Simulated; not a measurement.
# What HF and r²SCAN cost for CH4BGaSi

CH4BGaSi has 8 atoms, and is taken here as neutral and with spin multiplicity 1. A run at the r²SCAN-D4/def2-SVP level (98 basis functions) finished in 0.52 s, on 2 threads of an AMD EPYC 9R45 (Zen 5). Every run below took under ten seconds.

Neighbour distances include: Ga–Si 2.60 Å, Ga–C 2.27 Å, Si–C 1.84 Å, B–C 1.37 Å. No bond of normal length joins CH2BGaSi, H and H, which come within 0.83 Å. Single points, run with an electronic-structure code. Each one ran with 2 threads of an AMD EPYC 9R45 (Zen 5).
- r²SCAN-D4 (def2-SVP, 98 functions; no search from other starts): 0.52 s; energy −2279.10349 hartree
- HF (STO-3G, 41 functions): 0.38 s; energy −2250.30766 hartree

No cost ratio is given, since the runs differ in settings.

The r²SCAN-D4/def2-SVP run was launched with `dft run input.yaml --threads 2 --pin off --max-ram 4350MiB --events-out events.jsonl --progress --plain --runs-dir runs`.

Times are wall-clock times, each measured once on a host shared with other jobs, which makes it rough. The program was a development build of December 2026, and later builds may differ in speed. Unless noted, its times include a search for a lower state from other starts. The results hold for the settings shown, and need not be converged.
